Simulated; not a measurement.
How long does PBE0 take for Al3N3H6F6?

Al3N3H6F6 has 18 atoms, and is taken here with a charge of +1 and with spin multiplicity 2. A run at the PBE0-D4/def2-TZVP level (426 basis functions) needed 39 s, on 4 threads of an Arm Neoverse V1, building on an earlier run.

Neighbour distances: Al–F 1.64 to 1.83 Å, Al–N 1.89 to 1.96 Å, N–H 1.03 to 1.04 Å. Single points, computed with an electronic-structure code. Settings: def2-TZVP (426 functions); unrestricted; no search from other starts; started from an earlier run. Each one ran with 4 threads of an Arm Neoverse V1.

Method   Energy (hartree)  Wall time
PBE-D4   −1493.84146       19 s
PBE0-D4  −1493.91993       39 s

No ratio is drawn from the two times, because of a start from an earlier run.

The PBE0-D4 run was launched with:
    dft run in.yaml --threads 4 --pin off --events-out ev --progress --plain --max-ram 6963MiB

Times are wall-clock times, each measured once on a host shared with other jobs, which makes it rough. The times of the program are those of a development build of December 2026. Results belong to these settings; their convergence is not shown here.
